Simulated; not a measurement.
# C3H10BN at 3 levels of theory: results, times and hardware

C3H10BN (SMILES BCCCN) has 15 atoms, and is taken here as neutral and with spin multiplicity 1. A run at the CCSD(T)/def2-SVP level (120 basis functions) took 6.0 s, on 2 threads of an Intel Xeon 6975P-C (Granite Rapids). Every run below took under ten seconds.

Neighbour distances include: C–N 1.46 Å, C–C 1.53 to 1.54 Å, B–C 1.56 Å, N–H 1.02 Å. Single points, run with an electronic-structure code. Each one ran with 2 threads of an Intel Xeon 6975P-C (Granite Rapids).

| Method | Basis | Energy (hartree) | Correlation energy (hartree) | Wall time | Notes |
| --- | --- | --- | --- | --- | --- |
| MP2 | def2-TZVPP (295 functions) | −199.45160 | −0.84446 | 5.4 s | 5 frozen orbitals |
| CCSD(T) | def2-SVP (120 functions) | −199.16383 | −0.77694 | 6.0 s | 5 frozen orbitals |

No ratio is drawn from the two times, since the runs differ in settings.

Another geometry was used too. Neighbour distances include: C–N 1.45 Å, C–C 1.53 Å, B–C 1.57 Å, N–H 1.02 Å. Single point, computed with an electronic-structure code. Settings: def2-SVP (120 functions); no search from other starts. r²SCAN-D4 took 1.1 s on 2 threads of an Intel Xeon 6975P-C (Granite Rapids). Result: energy −199.62593 hartree, HOMO–LUMO gap 3.45 eV.

The CCSD(T)/def2-SVP run was launched with `dft run input.yaml --threads 2 --pin off --max-ram 5220MiB --events-out events.jsonl --progress --plain --runs-dir runs`.

Each time is the wall time of a single run on a shared host, where other jobs can slow it. The program was a development build of December 2026, and later builds may differ in speed. Unless noted, its times include a search for a lower state from other starts. Results belong to these settings; their convergence is not shown here.
